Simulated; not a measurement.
# How long does PBE0 take for C3H9ClTi?

C3H9ClTi has 14 atoms, and is taken here with a charge of −1 and with spin multiplicity 2. A run at the PBE0/def2-SVPD level (193 basis functions) took 11 s, on 2 threads of an Intel Xeon 6975P-C (Granite Rapids). Every run below took under a minute.

Neighbour distances: Ti–Cl 2.21 Å, Ti–C 2.05 Å, C–H 1.09 to 1.10 Å. Single point, computed with an electronic-structure code. Settings: STO-3G (51 functions); unrestricted. LC-ωPBE took 9.5 s on 4 threads of an Arm Neoverse V1. Result: energy −1413.81421 hartree.

Another geometry was used too. Neighbour distances: Ti–Cl 2.20 Å, Ti–C 2.04 Å, C–H 1.10 Å. Single point, run with an electronic-structure code. Settings: def2-SVPD (193 functions); unrestricted; no search from other starts. PBE0 took 11 s on 2 threads of an Intel Xeon 6975P-C (Granite Rapids). Result: energy −1428.64484 hartree.

The PBE0/def2-SVPD run was launched with `dft run input.yaml --threads 2 --pin off --max-ram 6090MiB --events-out events.jsonl --progress --plain --runs-dir runs`.

Each time is the wall time of a single run on a host shared with other jobs, which makes it rough. The program was a development build of December 2026, and later builds may differ in speed. Unless noted, its times include a search for a lower state from other starts. Results belong to these settings; their convergence is not shown here.
